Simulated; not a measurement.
SiNBr2 at 4 levels of theory: results, times and hardware

SiNBr2 (SMILES [N-]=[Si](Br)Br) has 4 atoms, and is taken here with a charge of −1 and with spin multiplicity 1. A run at the CCSD(T)/def2-SVPD level (126 basis functions) finished in 32 s, on 2 threads of an Intel Xeon at 2.7 GHz. Every run below took under a minute.

Neighbour distances: Si–Br 2.35 Å, Si–N 1.58 Å. Single points, computed with an electronic-structure code. Each one ran with 2 threads of an Intel Xeon at 2.7 GHz.

Method   Basis                        Energy (hartree)  Correlation energy (hartree)  HOMO–LUMO gap (eV)  Wall time  Notes
PBE0     def2-TZVPD (194 functions)   −5491.89476       –                             3.71                9.3 s      also forces
MP2      def2-TZVPPD (199 functions)  −5489.19104       −0.90530                      –                   9.6 s      24 frozen orbitals
CCSD(T)  def2-SVPD (126 functions)    −5488.29749       −0.80675                      –                   32 s       24 frozen orbitals

No ratio to PBE0/def2-TZVPD is drawn for MP2/def2-TZVPPD or CCSD(T)/def2-SVPD, since the runs differ in settings.

Another geometry was used too. Neighbour distances: Si–Br 2.35 Å, Si–N 1.57 Å. Single point, run with an electronic-structure code. Settings: def2-SVPD (126 functions); no search from other starts. r²SCAN-D4 took 1.7 s on 2 threads of an Intel Xeon at 2.7 GHz. Result: energy −5491.82896 hartree.

The CCSD(T)/def2-SVPD run was launched with:
    dft run input.yaml --threads 2 --pin off --max-ram 4350MiB --events-out events.jsonl --progress --plain --runs-dir runs

Each time is the wall time of a single run on a host shared with other jobs, which makes it rough. The times of the program are those of a development build of December 2026. Unless noted, its times include a search for a lower state from other starts. Results belong to these settings; their convergence is not shown here.
